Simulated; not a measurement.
# The cost of calculations on GeNH4

GeNH4 has 6 atoms, and is taken here as neutral and with spin multiplicity 4, which need not be its ground state. A run at the CCSDT(Q)/cc-pVDZ level (61 basis functions) took 2.2 min, on 1 thread of an Arm Neoverse N1. Every run below took under five minutes.

Neighbour distances: Ge–N 1.84 Å, Ge–H 1.55 Å, N–H 1.01 Å. Single points, run with an electronic-structure code. Each run used 1 thread of an Arm Neoverse N1.

| Method | Basis | Energy (hartree) | Correlation energy (hartree) | Dipole (D) | Wall time | Notes |
| --- | --- | --- | --- | --- | --- | --- |
| PBE | cc-pVDZ (61 functions) | −2133.46515 | – | – | 18 s | unrestricted |
| r²SCAN | cc-pVDZ (61 functions) | −2133.81552 | – | 1.88 | 23 s | unrestricted; also forces |
| HF | cc-pVDZ (61 functions) | −2131.87372 | – | – | 4.0 s | unrestricted |
| B3LYP | cc-pVDZ (61 functions) | −2133.90251 | – | – | 11 s | unrestricted |
| HSE06 | cc-pVDZ (61 functions) | −2133.52641 | – | – | 12 s | unrestricted |
| ωB97X-V | cc-pVDZ (61 functions) | −2133.62680 | – | – | 34 s | unrestricted |
| B2PLYP | cc-pVDZ (61 functions) | −2133.36961 | – | – | 15 s | 15 frozen orbitals; unrestricted |
| MP2 | cc-pVDZ (61 functions) | −2149.24544 | −0.22986 | – | 6.5 s | 15 frozen orbitals; unrestricted; scalar-relativistic |
| RPA@PBE | cc-pVDZ (61 functions) | −2132.27755 | −0.43338 | – | 24 s | 15 frozen orbitals; unrestricted |
| CCSD(T) | cc-pVDZ (61 functions) | −2132.14516 | −0.27144 | – | 33 s | 15 frozen orbitals; unrestricted; also forces |
| CCSDT | STO-3G (27 functions) | −2107.54724 | −0.09208 | – | 6.0 s | 10 frozen orbitals; restricted open-shell |
| CCSDT(Q) | cc-pVDZ (61 functions) | −2132.14653 | −0.27281 | – | 2.2 min | 15 frozen orbitals; unrestricted |

No ratio to PBE/cc-pVDZ is drawn for the higher levels, because of different settings or searches for a lower state. CCSDT(Q)/cc-pVDZ lies 1.37 millihartree below CCSD(T)/cc-pVDZ.

The CCSDT(Q)/cc-pVDZ run was launched with `dft run in.yaml --threads 1 --pin off --events-out ev --progress --plain --max-ram 2393MiB`.

Each time is the wall time of a single run on a host shared with other jobs, which makes it rough. The program was a development build of December 2026, and later builds may differ in speed. Unless noted, its times include a search for a lower state from other starts. The results hold for the settings shown, and need not be converged.
